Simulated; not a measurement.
# What PBE and PBE0 cost for C2H7AlO2

C2H7AlO2 (SMILES [CH3][AlH][O]CO) has 12 atoms, and is taken here as neutral and with spin multiplicity 1. A geometry optimisation at the PBE0/cc-pVDZ level (109 basis functions) finished in 53 s, on 2 threads of an AMD EPYC 7B13 (Zen 3).

Neighbour distances at the start include: Al–O 1.85 Å, Al–C 1.93 Å, C–O 1.45 Å, Al–H 1.64 Å. Geometry optimisations, run with an electronic-structure code.
- PBE-D4 (def2-SVP, 109 functions): 22 s on 4 threads of an Arm Neoverse V1; energy −472.69742 hartree, dipole 2.99 D
- PBE0 (cc-pVDZ, 109 functions): 53 s on 2 threads of an AMD EPYC 7B13 (Zen 3); energy −472.98404 hartree, dipole 3.03 D

No ratio is drawn from the two times, since the runs differ in hardware and settings.

The PBE0/cc-pVDZ run was launched with `dft run input.yaml --threads 2 --pin off --max-ram 3072MiB --backend cpu --events-out ev --progress --plain --runs-dir out`.

Each time is the wall time of a single run on a host shared with other jobs, which makes it rough. The times of the program are those of a development build of December 2026. Unless noted, its times include a search for a lower state from other starts. Results belong to these settings; their convergence is not shown here.
